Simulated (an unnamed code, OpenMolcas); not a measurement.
# How long does CCSD(T) take for BSiH3OF2?

BSiH3OF2 (SMILES FB(F)O[SiH3]) has 8 atoms, and is taken here as neutral and with spin multiplicity 3, which need not be its ground state. A run at the CCSD(T)/cc-pVDZ level (89 basis functions) needed 4.9 min in the unnamed code, on 1 thread of an Arm Neoverse V2.

Neighbour distances: Si–O 1.66 Å, B–F 1.32 to 1.33 Å, B–O 1.34 Å, Si–H 1.48 Å. Single points, computed with the unnamed code. Settings: cc-pVDZ (89 functions); unrestricted. Hardware for each run: 1 thread of an Arm Neoverse V2.

| Method | Energy (hartree) | Correlation energy (hartree) | Wall time | Notes |
| --- | --- | --- | --- | --- |
| PBE | −590.52806 | – | 63 s |  |
| revPBE | −590.82312 | – | 49 s |  |
| r²SCAN | −590.82641 | – | 2.1 min |  |
| HF | −589.01887 | – | 30 s |  |
| HSE06 | −590.53355 | – | 68 s |  |
| PBE0 | −590.55219 | – | 65 s |  |
| ωB97M-V | −590.86515 | – | 5.4 min |  |
| B2PLYP | −590.60920 | – | 65 s | 9 frozen orbitals |
| MP2 | −589.74971 | −0.73084 | 24 s | 9 frozen orbitals |
| RPA@PBE0 | −590.03224 | −1.05367 | 94 s | 9 frozen orbitals |
| CCSD(T) | −589.80094 | −0.78207 | 4.9 min | 9 frozen orbitals |

No ratio to PBE is drawn for the higher levels, because of different settings or searches for a lower state. MP2 gives 93 % of the correlation energy of CCSD(T).

The geometry is the same as above. Single points, computed with OpenMolcas 26.06. Settings: cc-pVDZ (89 functions); unrestricted. Each run used 1 thread of an Intel Xeon 6975P-C (Granite Rapids).

| Method | Energy (hartree) | Dipole (D) |
| --- | --- | --- |
| PBE | −590.52646 | 3.48 |
| r²SCAN | −590.82613 | 0.76 |
| HF | −589.01616 | 1.68 |
| PBE0 | −590.55219 | 0.90 |

The CCSD(T) run was launched with `dft run in.yaml --threads 1 --pin off --max-ram 3480MiB --events-out events.jsonl --progress --plain --runs-dir runs`.

Times are wall-clock times, each measured once on a host shared with other jobs, which makes it rough. The unnamed code was a development build of December 2026, and later builds may differ in speed. Unless noted, its times include a search for a lower state from other starts. Results belong to these settings; their convergence is not shown here.
